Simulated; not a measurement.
# What ωB97 and RPA@HF cost for C2H6FNS

C2H6FNS has 11 atoms, and is taken here with a charge of −1 and with spin multiplicity 2. A run at the RPA@HF/ANO-RCC-VTZP level (238 basis functions) needed 42 s, on 4 threads of an AMD EPYC 7B13 (Zen 3).

Neighbour distances include: C–S 1.83 Å, C–F 1.41 Å, C–N 1.41 Å, C–C 1.51 Å. Single points, run with an electronic-structure code. Settings: unrestricted. Hardware for each run: 4 threads of an AMD EPYC 7B13 (Zen 3).
- ωB97 (def2-mTZVPP, 143 functions): 23 s; energy −632.56502 hartree
- RPA@HF (ANO-RCC-VTZP, 238 functions; 9 frozen orbitals): 42 s; energy −633.14276 hartree, correlation energy −1.18948 hartree

No cost ratio is given, since the runs differ in settings.

The RPA@HF/ANO-RCC-VTZP run was launched with `dft run in.yaml --threads 4 --pin off --events-out ev --progress --plain --max-ram 10444MiB`.

Times are wall-clock times, each measured once on a shared host, where other jobs can slow it. The times of the program are those of a development build of December 2026. Unless noted, its times include a search for a lower state from other starts. Results belong to these settings; their convergence is not shown here.
